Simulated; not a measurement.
# NaSi47C48 at 3 levels of theory: results, times and hardware

The system is a supercell of composition NaSi47C48 with a charge of +1 per cell. A run at the HSE06 level (96 atoms, 1×1×1 shifted k mesh) took 2.9 min, on 8 threads of an Intel Xeon 6975P-C (Granite Rapids), building on an earlier run.

Cell: 96 atoms, edges of 10.718, 10.718 and 10.129 Å, angles of 90°, 90° and 120°, 10.50 Å³ per atom. Single points with forces, computed with an electronic-structure code. Settings: no spin polarisation. Hardware for each run: 8 threads of an Intel Xeon 6975P-C (Granite Rapids).

| Method | Basis | k mesh | Gap (eV) | Largest force (eV/Å) | Wall time | Notes |
| --- | --- | --- | --- | --- | --- | --- |
| PBE | PAW (an earlier set), 420 eV | 2×2×2 shifted | 0.02 | 0.231 | 28 s | started from an earlier run; also populations and analysis of states |
| r²SCAN | PAW (an earlier set), 500 eV | 1×1×1 shifted | 0.08 | 0.039 | 13 s |  |
| HSE06 | PAW (an earlier set), 420 eV | 1×1×1 shifted | – | 0.202 | 2.9 min | started from an earlier run; also populations and analysis of states |

No ratio to PBE is drawn for r²SCAN or HSE06, since the runs differ in settings. At one k point in this cell, the results of HSE06 may be off.

The HSE06 run was launched with `dft run input.yaml --threads 8 --pin off --max-ram 19783MiB --backend cpu --events-out ev --progress --plain --runs-dir out`.

Times are wall-clock times, each measured once on a shared host, where other jobs can slow it. The times of the program are those of a development build of December 2026. Gaps lie between the cell's highest filled and lowest empty level on the k mesh. The results hold for the settings shown, and need not be converged.
